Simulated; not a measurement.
# CF2S at 3 levels of theory: results, times and hardware

CF2S (SMILES FC(F)=S) has 4 atoms, and is taken here as neutral and with spin multiplicity 1. A run at the CCSD(T)/def2-TZVPP level (135 basis functions) took 23 s, on 1 thread of an Intel Xeon Platinum 8375C (Ice Lake). Every run below took under a minute.

Neighbour distances: C–S 1.60 Å, C–F 1.31 Å. Single points, run with an electronic-structure code. Each run used 1 thread of an Intel Xeon Platinum 8375C (Ice Lake).

| Method | Basis | Energy (hartree) | Correlation energy (hartree) | HOMO–LUMO gap (eV) | Dipole (D) | Wall time | Notes |
| --- | --- | --- | --- | --- | --- | --- | --- |
| PBE0 | def2-TZVPD (163 functions) | −635.70708 | – | 5.63 | 0.38 | 4.8 s | also forces |
| CCSD(T) | def2-TZVPP (135 functions) | −635.22339 | −0.86277 | – | – | 23 s | 8 frozen orbitals |

No cost ratio is given, since the runs differ in settings.

Another geometry was used too. Neighbour distances: C–S 1.59 Å, C–F 1.32 Å. Single point, run with an electronic-structure code. Settings: def2-SVP (60 functions); no search from other starts. r²SCAN-D4 took 0.93 s on 1 thread of an Intel Xeon Platinum 8375C (Ice Lake). Result: energy −635.52192 hartree.

The CCSD(T)/def2-TZVPP run was launched with `dft run input.yaml --threads 1 --pin off --max-ram 2610MiB --events-out events.jsonl --progress --plain --runs-dir runs`.

Each time is the wall time of a single run on a shared host, where other jobs can slow it. The times of the program are those of a development build of December 2026. Unless noted, its times include a search for a lower state from other starts. The results hold for the settings shown, and need not be converged.
